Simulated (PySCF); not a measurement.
How long does B3LYP take for C2H8AlBrS?

C2H8AlBrS (SMILES C[S+](C)[AlH2-][Br]) has 13 atoms, and is taken here as neutral and with spin multiplicity 1. An NMR calculation at the B3LYP/pcSseg-1 level (163 basis functions) took 17 s in PySCF, on 1 thread of an Arm Neoverse V2. Every run below took under a minute.

Neighbour distances include: Al–Br 2.31 Å, Al–S 2.45 Å, C–S 1.80 to 1.81 Å, Al–H 1.59 to 1.60 Å. NMR calculations, run with PySCF 2.14.0 (with in-house routines). Settings: pcSseg-1 (163 functions); density fitting. Hardware for each run: 1 thread of an Arm Neoverse V2.

Method     Mean C shielding (ppm)  Mean H shielding (ppm)  HOMO–LUMO gap (eV)  Wall time
BLYP       150.9                   28.63                   5.03                20 s
PBE        156.4                   28.43                   5.06                21 s
B3LYP      156.0                   28.68                   6.75                17 s
CAM-B3LYP  160.6                   28.65                   9.56                23 s
PBE0       162.1                   28.54                   7.22                16 s

At the same numerical settings on the same kind of machine, PBE0 took about 0.77 times as long as PBE. A ratio under one can come from fewer iterations or a quieter host.

Each time is the wall time of a single run on a shared host, where other jobs can slow it. The results hold for the settings shown, and need not be converged.
